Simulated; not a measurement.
The cost of calculations on CHOSSn

CHOSSn (SMILES O=[C]1[S][SnH]1) has 5 atoms, and is taken here as neutral and with spin multiplicity 2. A run at the r²SCAN-D4/def2-SVP level (77 basis functions) took 9.9 s, on 1 thread of an AMD EPYC (Zen 3).

Neighbour distances include: Sn–S 2.61 Å, Sn–C 2.46 Å, C–S 1.63 Å, C–O 1.17 Å. Single points, computed with an electronic-structure code. Settings: unrestricted. Each one ran with 1 thread of an AMD EPYC (Zen 3).

Method     Basis                    Energy (hartree)  Wall time  Notes
r²SCAN-D4  def2-SVP (77 functions)  −726.18461        9.9 s      no search from other starts; core potential
HF         STO-3G (47 functions)    −6468.22240       9.9 s

No cost ratio is given, since the runs differ in settings.

The r²SCAN-D4/def2-SVP run was launched with:
    dft run input.yaml --threads 1 --pin off --max-ram 2610MiB --events-out events.jsonl --progress --plain --runs-dir runs

Times are wall-clock times, each measured once on a host shared with other jobs, which makes it rough. The times of the program are those of a development build of December 2026. Unless noted, its times include a search for a lower state from other starts. The results hold for the settings shown, and need not be converged.
